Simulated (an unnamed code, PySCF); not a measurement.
CH6AsGeN: results and run times by method

CH6AsGeN (SMILES C=[N][GeH2][AsH2]) has 10 atoms, and is taken here as neutral and with spin multiplicity 1. A run at the r²SCAN/def2-QZVPPD level (514 basis functions) needed 13 s in the unnamed code, on 4 threads of an Arm Neoverse V2.

Neighbour distances include: Ge–As 2.41 Å, Ge–N 1.85 Å, C–N 1.25 Å, As–H 1.50 to 1.51 Å. TDDFT calculation with polarisability and fields on a grid, computed with PySCF 2.14.0 (with in-house routines). Settings: def2-SVPD (164 functions); density fitting; PBE0 (6 singlets and 2 triplets). Result: lowest singlet excitation 4.17 eV, HOMO–LUMO gap 6.13 eV.

Neighbour distances include: Ge–As 2.41 Å, Ge–N 1.85 Å, C–N 1.25 Å, As–H 1.50 to 1.51 Å. Single point with forces, computed with the unnamed code. Settings: def2-QZVPPD (514 functions). r²SCAN took 13 s on 4 threads of an Arm Neoverse V2. Result: energy −4409.38547 hartree, HOMO–LUMO gap 4.25 eV, dipole 1.35 D.

The r²SCAN/def2-QZVPPD run was launched with:
    dft run input.yaml --threads 4 --pin off --max-ram 10800MiB --backend cpu --events-out ev --progress --plain --runs-dir out

Each time is the wall time of a single run on a host shared with other jobs, which makes it rough. The times of the unnamed code are those of a development build of December 2026. Unless noted, its times include a search for a lower state from other starts. The results hold for the settings shown, and need not be converged.
